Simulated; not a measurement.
# What r²SCAN and PBE0 cost for C2H3MgNaO

C2H3MgNaO has 8 atoms, and is taken here as neutral and with spin multiplicity 3, which need not be its ground state. A run at the PBE0/def2-TZVPD level (211 basis functions) finished in 46 s, on 1 thread of an Intel Xeon at 2.5 GHz (Skylake/Cascade Lake).

Neighbour distances include: Na–Mg 3.06 Å, Mg–O 2.01 Å, Na–O 2.28 Å, Na–C 2.69 to 2.84 Å. Single point, run with an electronic-structure code. Settings: def2-TZVPD (211 functions); unrestricted. PBE0 took 46 s on 1 thread of an Intel Xeon at 2.5 GHz (Skylake/Cascade Lake). Result: energy −515.26842 hartree.

Another geometry was used too. Neighbour distances include: Na–Mg 2.61 Å, Mg–O 1.80 Å, Na–O 2.15 Å, Na–C 2.73 to 2.98 Å. Single point, computed with an electronic-structure code. Settings: def2-SVP (90 functions); unrestricted; no search from other starts. r²SCAN-D4 took 11 s on 1 thread of an Intel Xeon at 2.5 GHz (Skylake/Cascade Lake). Result: energy −515.19842 hartree.

The PBE0/def2-TZVPD run was launched with `dft run input.yaml --threads 1 --pin off --max-ram 2610MiB --events-out events.jsonl --progress --plain --runs-dir runs`.

Times are wall-clock times, each measured once on a shared host, where other jobs can slow it. The program was a development build of December 2026, and later builds may differ in speed. Unless noted, its times include a search for a lower state from other starts. The results hold for the settings shown, and need not be converged.
